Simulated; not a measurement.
# The cost of calculations on MgNb2O6

The system is a periodic cell of composition MgNb2O6. A run at the r²SCAN level (36 atoms, 2×4×5 k mesh) needed 5.9 min, on 1 thread of an Arm Neoverse V1. Every run below took under ten minutes.

Starting cell: 36 atoms, space group Pbcn, edges of 14.337, 5.786 and 5.067 Å, angles of 90°, 11.68 Å³ per atom. Relaxation of cell and atoms, run with an electronic-structure code. Settings: plane waves to 420 eV with PAW; a 2×4×4 k mesh; no spin polarisation. PBE took 2.6 min on 4 threads of an Arm Neoverse V2. Result: relaxed volume 11.68 Å³/atom, gap 3.64 eV.

Another cell: 36 atoms, space group Pbcn, edges of 14.188, 5.700 and 5.033 Å, angles of 90°, 11.31 Å³ per atom. Single point with forces, stress, populations and field gradients, computed with an electronic-structure code. Settings: plane waves to 500 eV with PAW; a 2×4×5 k mesh; no spin polarisation. r²SCAN took 5.9 min on 1 thread of an Arm Neoverse V1. Result: gap 4.08 eV, pressure −0.1 GPa, largest force 0.206 eV/Å.

The r²SCAN run was launched with `dft run input.yaml --threads 1 --pin off --max-ram 3072MiB --backend cpu --events-out ev --progress --plain --runs-dir out`.

Times are wall-clock times, each measured once on a host shared with other jobs, which makes it rough. The times of the program are those of a development build of December 2026. Gaps are read on the k mesh, which can miss the band edges. The results hold for the settings shown, and need not be converged.
